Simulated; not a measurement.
What PBE and CCSD(T) cost for Mg2Te

Mg2Te has 3 atoms, and is taken here as neutral and with spin multiplicity 3, which need not be its ground state. A run at the CCSD(T)/def2-TZVPP level (114 basis functions) took 12 s, on 4 threads of an Arm Neoverse V2, building on an earlier run.

Neighbour distances: Mg–Te 2.67 Å. Single points, run with an electronic-structure code. Settings: unrestricted. Each one ran with 4 threads of an Arm Neoverse V2.

Method     Basis                       Energy (hartree)  Correlation energy (hartree)  Wall time  Notes
BLYP-D4    def2-TZVP (114 functions)   −668.18913        –                             1.4 s      no search from other starts; core potential; started from an earlier run
PBE-D4     def2-TZVP (114 functions)   −667.97279        –                             1.4 s      no search from other starts; core potential; started from an earlier run
r²SCAN-D4  def2-TZVP (114 functions)   −668.27691        –                             3.5 s      no search from other starts; core potential; started from an earlier run
HF         STO-3G (45 functions)       −6941.34308       –                             0.20 s     no search from other starts
BHLYP-D4   def2-TZVP (114 functions)   −668.17665        –                             2.1 s      no search from other starts; core potential; started from an earlier run
HSE06-D4   def2-TZVP (114 functions)   −668.01679        –                             2.0 s      no search from other starts; core potential; started from an earlier run
PBE0-D4    def2-TZVP (114 functions)   −668.02915        –                             2.4 s      core potential; started from an earlier run
B2PLYP     def2-TZVP (114 functions)   −667.91168        –                             2.6 s      6 frozen orbitals; no search from other starts; core potential; started from an earlier run
MP2        def2-TZVP (114 functions)   −667.10876        −0.81479                      1.1 s      6 frozen orbitals; no search from other starts; core potential; started from an earlier run
RPA@PBE    def2-TZVP (114 functions)   −667.40716        −1.14231                      2.5 s      6 frozen orbitals; no search from other starts; core potential; started from an earlier run
CCSD(T)    def2-TZVPP (114 functions)  −667.11493        −0.82096                      12 s       6 frozen orbitals; no search from other starts; core potential; started from an earlier run

No ratio to PBE-D4/def2-TZVP is drawn for the higher levels, because of different settings or a start from an earlier run.

The CCSD(T)/def2-TZVPP run was launched with:
    dft run in.yaml --threads 4 --pin off --events-out ev --progress --plain --max-ram 3916MiB

Each time is the wall time of a single run on a shared host, where other jobs can slow it. The times of the program are those of a development build of December 2026. Unless noted, its times include a search for a lower state from other starts. The results hold for the settings shown, and need not be converged.
